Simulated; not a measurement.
# How long does RPA@PBE take for Si19AsH32?

Si19AsH32 has 52 atoms, and is taken here with a charge of −1 and with spin multiplicity 1. A run at the RPA@PBE/def2-SVP level (534 basis functions) took 13 s, on one NVIDIA H100 GPU and 2 threads of an AMD EPYC 7R13 (Zen 3), building on an earlier run. Every run below took under a minute.

Neighbour distances: Si–As 2.37 to 2.40 Å, Si–Si 2.34 to 2.38 Å, Si–H 1.50 to 1.53 Å. Single points, run with an electronic-structure code. Settings: no search from other starts. Hardware for each run: one NVIDIA H100 GPU and 2 threads of an AMD EPYC 7R13 (Zen 3).

| Method | Basis | Energy (hartree) | Correlation energy (hartree) | HOMO–LUMO gap (eV) | Wall time | Notes |
| --- | --- | --- | --- | --- | --- | --- |
| PBE-D4 | def2-SVP (534 functions) | −7750.59446 | – | 2.69 | 4.2 s | density fitting; started from an earlier run |
| B97M-V | def2-SVP (534 functions) | −7751.91457 | – | 2.96 | 9.5 s | density fitting; started from an earlier run |
| r²SCAN-D4 | def2-SVP (534 functions) | −7753.25496 | – | 2.94 | 7.0 s | density fitting; started from an earlier run; also forces |
| HF | 6-31G (338 functions) | −7741.25050 | – | 8.80 | 5.0 s |  |
| B3LYP-D4 | 6-31G (338 functions) | −7755.09307 | – | 3.88 | 6.5 s |  |
| PBE0-D4 | def2-SVP (534 functions) | −7751.23243 | – | 4.15 | 4.0 s | density fitting; started from an earlier run |
| PBE-QIDH | def2-SVP (534 functions) | −7748.97414 | – | – | 6.0 s | 104 frozen orbitals; density fitting; started from an earlier run |
| MP2 | def2-SVP (534 functions) | −7742.79312 | −2.17491 | – | 9.0 s | 104 frozen orbitals; started from an earlier run |
| RPA@PBE | def2-SVP (534 functions) | −7744.40807 | −4.04050 | – | 13 s | 104 frozen orbitals; started from an earlier run |

No ratio to PBE-D4/def2-SVP is drawn for the higher levels, because of different settings or a start from an earlier run.

The RPA@PBE/def2-SVP run was launched with `dft run in.yaml --threads 2 --pin off --events-out ev --progress --plain --max-ram 31744MiB --backend cuda --devices 0, --max-vram 18GiB`.

Times are wall-clock times, each measured once on a shared host, where other jobs can slow it. Other jobs may have used the GPU too. The times of the program are those of a development build of December 2026. Results belong to these settings; their convergence is not shown here.
